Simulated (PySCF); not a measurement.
# C5H7FO3 at 3 levels of theory: results, times and hardware

C5H7FO3 (SMILES COCOC(=O)C=CF) has 16 atoms, and is taken here as neutral and with spin multiplicity 1. A TDDFT calculation at the PBE0/def2-SVPD level (248 basis functions) finished in 47 s in PySCF, on 1 thread of an Arm Neoverse V2. Every run below took under a minute.

Neighbour distances: C–F 1.33 Å, C–O 1.21 to 1.43 Å, C–C 1.33 to 1.47 Å, C–H 1.08 to 1.10 Å. TDDFT calculations with polarisability, run with PySCF 2.14.0 (with in-house routines). Settings: density fitting. Each one ran with 1 thread of an Arm Neoverse V2.

| Method | Basis | Lowest singlet excitation (eV) | HOMO–LUMO gap (eV) | Wall time | Notes |
| --- | --- | --- | --- | --- | --- |
| LDA | STO-3G (52 functions) | 3.73 | 3.52 | 3.9 s | 3 singlets and 2 triplets; Tamm–Dancoff; continuum solvent, dimethylsulfoxide |
| OPBE | def2-SVPD (248 functions) | 4.31 | 4.22 | 38 s | 6 singlets and 5 triplets; continuum solvent, cyclohexane |
| PBE0 | def2-SVPD (248 functions) | 5.03 | 6.72 | 47 s | 6 singlets and 2 triplets |

No ratio to LDA/STO-3G is drawn for PBE0/def2-SVPD, since the runs differ in settings.

Each time is the wall time of a single run on a host shared with other jobs, which makes it rough. Results belong to these settings; their convergence is not shown here.
